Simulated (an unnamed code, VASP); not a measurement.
# What PBE and HSE06 cost for PdSeO

The system is a slab of composition PdSeO. A run at the HSE06 level (3 atoms, 6×6×1 k mesh) took 1.8 min in the unnamed code, on 4 threads of an Arm Neoverse V1.

Cell: 3 atoms, edges of 3.379, 3.379 and 29.353 Å, angles of 90°, 90° and 120°. Single points with forces, stress and bands on a path, run with the unnamed code. Settings: no spin polarisation. Each run used 4 threads of an Arm Neoverse V1.

| Method | Basis | k mesh | Gap (eV) | Largest force (eV/Å) | Wall time | Notes |
| --- | --- | --- | --- | --- | --- | --- |
| PBE | PAW, 420 eV | 12×12×1 | 0.39 | 0.285 | 7.3 s | also fields on a grid |
| r²SCAN | PAW, 500 eV | 12×12×1 | 0.53 | 0.002 | 13 s |  |
| HF | PAW, 420 eV | 6×6×1 | 6.87 | 1.626 | 2.4 min |  |
| HSE06 | PAW, 420 eV | 6×6×1 | 1.26 | 0.397 | 1.8 min |  |
| PBE0 | PAW, 420 eV | 6×6×1 | 1.95 | 0.405 | 1.8 min |  |

On like hardware and at like settings, PBE0 took about 0.76 times as long as HF. A ratio under one can come from fewer iterations or a quieter host.

The cell is the same as above. Single points with forces and stress, computed with VASP 6.6.1. Settings: no spin polarisation.

| Method | Basis | k mesh | Gap (eV) | Largest force (eV/Å) | Hardware | Notes |
| --- | --- | --- | --- | --- | --- | --- |
| PBE | PAW (O, Pd, Se), 520 eV | 12×12×1 | 0.39 | 0.303 | 1 MPI rank, AMD EPYC 9R45 (Zen 5) | also fields on a grid |
| r²SCAN | PAW (O, Pd, Se), 580 eV | 12×12×1 | 0.52 | 0.033 | 1 MPI rank, Intel Xeon |  |
| r²SCANh | PAW (O, Pd, Se), 580 eV | 6×6×1 | 1.14 | 0.196 | 1 MPI rank, AMD EPYC (Zen 3) |  |

The starting cell is the same as above. Relaxation of the atoms and part of the cell, run with the unnamed code. Further output: fields on a grid. Settings: plane waves to 420 eV with PAW; a 6×6×1 k mesh; no spin polarisation. HSE06 took 4.7 min on 4 threads of an Arm Neoverse V2. Result: gap 1.22 eV.

Another structure of this composition, at the start: 3 atoms, edges of 3.423, 3.423 and 29.353 Å, angles of 90°, 90° and 120°. Relaxations of the atoms and part of the cell, computed with the unnamed code. Settings: a 12×12×1 k mesh; no spin polarisation. Hardware for each run: 4 threads of an Arm Neoverse V2.

| Method | Basis | Gap (eV) | Wall time |
| --- | --- | --- | --- |
| PBEsol | PAW, 420 eV | 0.38 | 16 s |
| r²SCAN | PAW, 500 eV | 0.53 | 46 s |

No cost ratio is given, since the runs differ in settings.

The HSE06 (single point) run was launched with `dft run input.yaml --threads 4 --pin off --max-ram 5529MiB --backend cpu --events-out ev --progress --plain --runs-dir out`.

Each time is the wall time of a single run on a host shared with other jobs, which makes it rough. The times of the unnamed code are those of a development build of December 2026. Gaps lie between the cell's highest filled and lowest empty level on the k mesh. The results hold for the settings shown, and need not be converged.
